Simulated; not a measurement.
CsPF6: results and run times by method

The system is a crystal of composition CsPF6. A relaxation of cell and atoms at the r²SCAN+rVV10 level (8 atoms, 6×6×4 k mesh) needed 2.1 min, on 4 threads of an Intel Xeon at 2.5 GHz (Skylake/Cascade Lake).

Starting cell: 8 atoms, space group P4/mmm, edges of 3.748, 3.748 and 7.560 Å, angles of 90°, 13.28 Å³ per atom. Relaxation of cell and atoms, run with an electronic-structure code. Further output: fields on a grid. Settings: plane waves to 500 eV with PAW; a 6×6×4 k mesh; no spin polarisation. r²SCAN+rVV10 took 2.1 min on 4 threads of an Intel Xeon at 2.5 GHz (Skylake/Cascade Lake). Result: relaxed volume 12.93 Å³/atom, no gap.

Starting cell: 8 atoms, space group P1, edges of 3.688, 3.748 and 7.985 Å, angles of 91.6°, 90.5° and 89.9°, 13.79 Å³ per atom. Relaxation of cell and atoms, run with an electronic-structure code. Settings: plane waves to 420 eV with PAW; a 6×6×2 k mesh; no spin polarisation. PBEsol took 11 min on 4 threads of an Intel Xeon at 2.5 GHz (Skylake/Cascade Lake). Result: relaxed volume 16.63 Å³/atom, gap 7.35 eV.

The r²SCAN+rVV10 run was launched with:
    dft run input.yaml --threads 4 --pin off --max-ram 4608MiB --backend cpu --events-out ev --progress --plain --runs-dir out

Each time is the wall time of a single run on a shared host, where other jobs can slow it. The times of the program are those of a development build of December 2026. Gaps are read on the k mesh, which can miss the band edges. The results hold for the settings shown, and need not be converged.
